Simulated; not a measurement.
# What HF and r²SCAN cost for C8H10

C8H10 (SMILES C=CC1(C)C=CC=C1) has 18 atoms, and is taken here as neutral and with spin multiplicity 1. A run at the r²SCAN-D4/def2-SVP level (162 basis functions) took 5.4 s, on 2 threads of an Arm Neoverse V1.

Neighbour distances: C–C 1.32 to 1.53 Å, C–H 1.07 to 1.09 Å. Single points, computed with an electronic-structure code. Each one ran with 2 threads of an Arm Neoverse V1.

| Method | Basis | Energy (hartree) | HOMO–LUMO gap (eV) | Wall time | Notes |
| --- | --- | --- | --- | --- | --- |
| r²SCAN-D4 | def2-SVP (162 functions) | −310.38746 | 4.07 | 5.4 s | no search from other starts |
| HF | STO-3G (50 functions) | −304.96554 | – | 0.42 s |  |

No ratio is drawn from the two times, since the runs differ in settings.

The r²SCAN-D4/def2-SVP run was launched with `dft run input.yaml --threads 2 --pin off --max-ram 5220MiB --events-out events.jsonl --progress --plain --runs-dir runs`.

Times are wall-clock times, each measured once on a shared host, where other jobs can slow it. The program was a development build of December 2026, and later builds may differ in speed. Unless noted, its times include a search for a lower state from other starts. The results hold for the settings shown, and need not be converged.
